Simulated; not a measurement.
W3Te5 at 6 levels of theory: results, times and hardware

W3Te5 has 8 atoms, and is taken here as neutral and with spin multiplicity 3, which need not be its ground state. A run at the MP2/def2-SVP level (226 basis functions) took 63 s, on 4 threads of an Arm Neoverse V1, building on an earlier run. Every run below took under five minutes.

Neighbour distances: W–W 2.31 to 2.83 Å, W–Te 2.52 to 2.82 Å. Single points, computed with an electronic-structure code. Settings: def2-SVP (226 functions); unrestricted; no search from other starts; core potential; started from an earlier run. Each one ran with 4 threads of an Arm Neoverse V1.

Method     Energy (hartree)  Correlation energy (hartree)  Wall time  Notes
PBE-D4     −1541.82755       –                             33 s
revPBE-D4  −1542.17472       –                             30 s
r²SCAN-D4  −1542.31283       –                             75 s
LC-ωPBE    −1541.72722       –                             1.9 min
PBE0-D4    −1541.70666       –                             69 s
MP2        −1535.93376       −1.64329                      63 s       20 frozen orbitals

No ratio to PBE-D4 is drawn for the higher levels, because of a start from an earlier run. ⟨S²⟩ of the unrestricted determinant reaches 4.57, against 2.00 for a pure spin state.

The MP2 run was launched with:
    dft run in.yaml --threads 4 --pin off --events-out ev --progress --plain --max-ram 6963MiB

Times are wall-clock times, each measured once on a shared host, where other jobs can slow it. The program was a development build of December 2026, and later builds may differ in speed. The results hold for the settings shown, and need not be converged.
